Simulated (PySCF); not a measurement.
The cost of calculations on C5H4F4O2

C5H4F4O2 (SMILES FC1=C(OC(F)F)OCC1F) has 15 atoms, and is taken here as neutral and with spin multiplicity 1. An NMR calculation at the PBE0/pcSseg-1 level (207 basis functions) needed 33 s in PySCF, on 1 thread of an Arm Neoverse V1. Every run below took under five minutes.

Neighbour distances: C–F 1.32 to 1.39 Å, C–O 1.33 to 1.43 Å, C–C 1.34 to 1.53 Å, C–H 1.10 Å. NMR calculations, computed with PySCF 2.14.0 (with in-house routines). Settings: density fitting. Each run used 1 thread of an Arm Neoverse V1.

Method   Basis                     Mean C shielding (ppm)  Mean H shielding (ppm)  HOMO–LUMO gap (eV)  Wall time  Notes
PBE0     pcSseg-1 (207 functions)  71.5                    25.91                   7.16                33 s       continuum solvent, chloroform; also field gradients
ωB97X-D  pcSseg-2 (452 functions)  68.2                    26.28                   10.67               2.8 min

No cost ratio is given, since the runs differ in settings.

Times are wall-clock times, each measured once on a shared host, where other jobs can slow it. Results belong to these settings; their convergence is not shown here.
